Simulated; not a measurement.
# CH4Cl2Ge at 2 levels of theory: results, times and hardware

CH4Cl2Ge has 8 atoms, and is taken here with a charge of +1 and with spin multiplicity 2. A run at the PBE0/def2-TZVPD level (219 basis functions) took 19 s, on 2 threads of an Intel Xeon 6975P-C (Granite Rapids).

Neighbour distances: Ge–Cl 2.17 Å, Ge–C 1.94 Å, Ge–H 1.54 Å, C–H 1.10 Å. Single point, computed with an electronic-structure code. Settings: def2-TZVPD (219 functions); unrestricted. PBE0 took 19 s on 2 threads of an Intel Xeon 6975P-C (Granite Rapids). Result: energy −3037.05220 hartree.

Another geometry was used too. Neighbour distances: Ge–Cl 2.07 to 2.22 Å, Ge–C 1.87 Å, Ge–H 1.44 Å, C–H 1.04 to 1.20 Å. The geometry need not be a minimum. Single point with forces, run with an electronic-structure code. Settings: 6-31G (70 functions); unrestricted; density fitting. r²SCANh-D4 took 3.0 s on 4 threads of an AMD EPYC 9R45 (Zen 5). Result: energy −3037.04424 hartree.

The PBE0/def2-TZVPD run was launched with `dft run input.yaml --threads 2 --pin off --max-ram 4350MiB --events-out events.jsonl --progress --plain --runs-dir runs`.

Each time is the wall time of a single run on a host shared with other jobs, which makes it rough. The program was a development build of December 2026, and later builds may differ in speed. Unless noted, its times include a search for a lower state from other starts. Results belong to these settings; their convergence is not shown here.
